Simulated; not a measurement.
# Timings for C2H6AlFS: PBE, B3LYP and more

C2H6AlFS (SMILES FC[CH2][AlH][SH]) has 11 atoms, and is taken here as neutral and with spin multiplicity 1. A geometry optimisation at the B3LYP-D4/6-31G level (65 basis functions) needed 90 s, on 1 thread of an Arm Neoverse V2. Every run below took under five minutes.

Neighbour distances at the start include: Al–S 2.32 Å, Al–C 2.03 Å, C–F 1.32 Å, C–C 1.52 Å. Geometry optimisations, run with an electronic-structure code.

| Method | Basis | Energy (hartree) | Dipole (D) | Wall time | Hardware |
| --- | --- | --- | --- | --- | --- |
| PBE-D4 | def2-SVP (108 functions) | −819.52063 | 3.22 | 39 s | 4 threads, Arm Neoverse V1 |
| r²SCAN | def2-SVP (108 functions) | −819.89114 | 3.44 | 2.6 min | 2 threads, Arm Neoverse V1 |
| B3LYP-D4 | 6-31G (65 functions) | −820.30653 | 3.61 | 90 s | 1 thread, Arm Neoverse V2 |

No ratio to PBE-D4/def2-SVP is drawn for r²SCAN/def2-SVP or B3LYP-D4/6-31G, since the runs differ in hardware and settings.

The B3LYP-D4/6-31G run was launched with `dft run input.yaml --threads 1 --pin off --max-ram 2048MiB --backend cpu --events-out ev --progress --plain --runs-dir out`.

Each time is the wall time of a single run on a host shared with other jobs, which makes it rough. The program was a development build of December 2026, and later builds may differ in speed. Unless noted, its times include a search for a lower state from other starts. The results hold for the settings shown, and need not be converged.
